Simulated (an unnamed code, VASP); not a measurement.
The cost of calculations on Mg3BiSb

The system is a crystal of composition Mg3BiSb. A run at the HSE06 level (5 atoms, 6×6×2 k mesh) took 78 s in the unnamed code, on 4 threads of an Arm Neoverse N1.

Cell: 5 atoms, space group P3m1, edges of 4.616, 4.616 and 7.322 Å, angles of 90°, 90° and 120°, 27.02 Å³ per atom. Single points with forces and stress, computed with the unnamed code. Settings: no spin polarisation. Each one ran with 4 threads of an Arm Neoverse N1.

Method  Basis        k mesh  Gap (eV)  Pressure (GPa)  Largest force (eV/Å)  Wall time  Notes
PBE     PAW, 420 eV  6×6×4   0.21      1.0             0.180                 14 s       also bands on a path
PBEsol  PAW, 420 eV  6×6×2   0.23      −0.4            0.178                 3.2 s
r²SCAN  PAW, 500 eV  6×6×4   0.56      0.0             0.003                 12 s       also bands on a path
HSE06   PAW, 420 eV  6×6×2   0.62      −0.1            0.069                 78 s
PBE0    PAW, 420 eV  6×6×2   1.22      −0.2            0.063                 3.1 min    also bands on a path

At the same numerical settings on the same kind of machine, HSE06 took about 24 times as long as PBEsol. No ratio to PBEsol is drawn for r²SCAN or PBE0, since the runs differ in settings. The gap is 0.39 eV wider with HSE06 than with PBEsol.

Starting cell: 5 atoms, space group P3m1, edges of 4.654, 4.654 and 7.350 Å, angles of 90°, 90° and 120°, 27.57 Å³ per atom. Relaxations of cell and atoms, run with VASP 6.6.1. Settings: a 6×6×4 k mesh; no spin polarisation.

Method  Basis                       Relaxed volume (Å³/atom)  Gap (eV)
LDA     PAW (Bi_d, Mg, Sb), 600 eV  25.70                     0.15
r²SCAN  PAW (Bi_d, Mg, Sb), 660 eV  26.94                     0.53

The HSE06 run was launched with:
    dft run input.yaml --threads 4 --pin off --max-ram 4608MiB --backend cpu --events-out ev --progress --plain --runs-dir out

Each time is the wall time of a single run on a host shared with other jobs, which makes it rough. The times of the unnamed code are those of a development build of December 2026. Gaps are read on the k mesh, which can miss the band edges. The results hold for the settings shown, and need not be converged.
